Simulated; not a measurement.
# Timings for BGeH5Te: HF and r²SCAN

BGeH5Te (SMILES [BH2][GeH2][TeH]) has 8 atoms, and is taken here as neutral and with spin multiplicity 1. A run at the r²SCAN-D4/def2-SVP level (97 basis functions) finished in 1.4 s, on 2 threads of an Intel Xeon at 2.7 GHz.

Neighbour distances include: Ge–Te 2.53 Å, B–Ge 1.98 Å, Te–H 1.64 Å, Ge–H 1.51 Å. Single points, run with an electronic-structure code. Each run used 2 threads of an Intel Xeon at 2.7 GHz.
- r²SCAN-D4 (def2-SVP, 97 functions; no search from other starts; core potential): 1.4 s; energy −2372.64024 hartree
- HF (STO-3G, 55 functions): 0.65 s; energy −8626.18584 hartree

No ratio is drawn from the two times, since the runs differ in settings.

The r²SCAN-D4/def2-SVP run was launched with `dft run input.yaml --threads 2 --pin off --max-ram 4350MiB --events-out events.jsonl --progress --plain --runs-dir runs`.

Times are wall-clock times, each measured once on a shared host, where other jobs can slow it. The times of the program are those of a development build of December 2026. Unless noted, its times include a search for a lower state from other starts. Results belong to these settings; their convergence is not shown here.
